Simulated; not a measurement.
# Li2AgGa at 2 levels of theory: results, times and hardware

The system is a crystal of composition Li2AgGa. A relaxation of cell and atoms at the r²SCAN level (4 atoms, 14×14×14 k mesh) needed 2.3 min, on 1 thread of an Arm Neoverse V1.

Starting cell: 4 atoms, space group F-43m, edges of 4.394 Å, angles of 60°, 15.00 Å³ per atom. Relaxations of cell and atoms, computed with an electronic-structure code. Settings: a 14×14×14 k mesh; no spin polarisation.
- PBE (plane waves to 420 eV with PAW): 37 s on 1 thread of an Arm Neoverse V2; relaxed volume 15.65 Å³/atom, no gap
- r²SCAN (plane waves to 500 eV with PAW): 2.3 min on 1 thread of an Arm Neoverse V1; relaxed volume 15.22 Å³/atom, no gap

No ratio is drawn from the two times, since the runs differ in hardware and settings.

The r²SCAN run was launched with `dft run input.yaml --threads 1 --pin off --max-ram 2560MiB --backend cpu --events-out ev --progress --plain --runs-dir out`.

Times are wall-clock times, each measured once on a shared host, where other jobs can slow it. The program was a development build of December 2026, and later builds may differ in speed. The results hold for the settings shown, and need not be converged.
